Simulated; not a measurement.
# Timings for Li3Sn2: PBE, CCSD(T) and more

Li3Sn2 has 5 atoms, and is taken here as neutral and with spin multiplicity 2. A run at the CCSD(T)/def2-TZVP level (142 basis functions) took 4.4 min, on 2 threads of an Arm Neoverse V2, building on an earlier run. Every run below took under five minutes.

Neighbour distances: Sn–Sn 2.70 Å, Li–Sn 2.67 to 2.93 Å, Li–Li 3.01 Å. Single points, computed with an electronic-structure code. Settings: unrestricted; no search from other starts. Hardware for each run: 2 threads of an Arm Neoverse V2.

| Method | Basis | Energy (hartree) | Correlation energy (hartree) | Dipole (D) | Wall time | Notes |
| --- | --- | --- | --- | --- | --- | --- |
| BLYP-D4 | def2-TZVP (142 functions) | −451.13051 | – | – | 4.8 s | core potential; started from an earlier run |
| PBE-D4 | def2-TZVP (142 functions) | −451.17117 | – | 6.21 | 5.5 s | core potential; started from an earlier run; also forces |
| B97M-V | def2-TZVP (142 functions) | −451.28488 | – | – | 20 s | core potential; started from an earlier run |
| r²SCAN-D4 | def2-TZVP (142 functions) | −451.38250 | – | – | 26 s | core potential; started from an earlier run |
| HF | STO-3G (69 functions) | −11948.71530 | – | – | 2.5 s |  |
| B3LYP-D4 | def2-TZVP (142 functions) | −451.40196 | – | – | 6.5 s | core potential; started from an earlier run |
| PBE0-D4 | def2-TZVP (142 functions) | −451.19340 | – | – | 9.0 s | core potential; started from an earlier run |
| r²SCANh-D4 | def2-TZVP (142 functions) | −451.35859 | – | – | 29 s | core potential; started from an earlier run |
| B2PLYP | def2-TZVP (142 functions) | −450.79077 | – | – | 11 s | 8 frozen orbitals; core potential; started from an earlier run |
| RPA@PBE | def2-TZVP (142 functions) | −450.17402 | −1.10894 | – | 9.5 s | 8 frozen orbitals; core potential; started from an earlier run |
| CCSD(T) | def2-TZVP (142 functions) | −449.87967 | −0.75959 | – | 4.4 min | 8 frozen orbitals; core potential; started from an earlier run |

No ratio to PBE-D4/def2-TZVP is drawn for the higher levels, since the runs differ in settings. ⟨S²⟩ of the unrestricted determinant reaches 1.81, against 0.75 for a pure spin state. The T1 diagnostic reaches 0.053, so coupled cluster is less dependable here than usual.

The CCSD(T)/def2-TZVP run was launched with `dft run in.yaml --threads 2 --pin off --events-out ev --progress --plain --max-ram 4352MiB`.

Each time is the wall time of a single run on a host shared with other jobs, which makes it rough. The program was a development build of December 2026, and later builds may differ in speed. The results hold for the settings shown, and need not be converged.
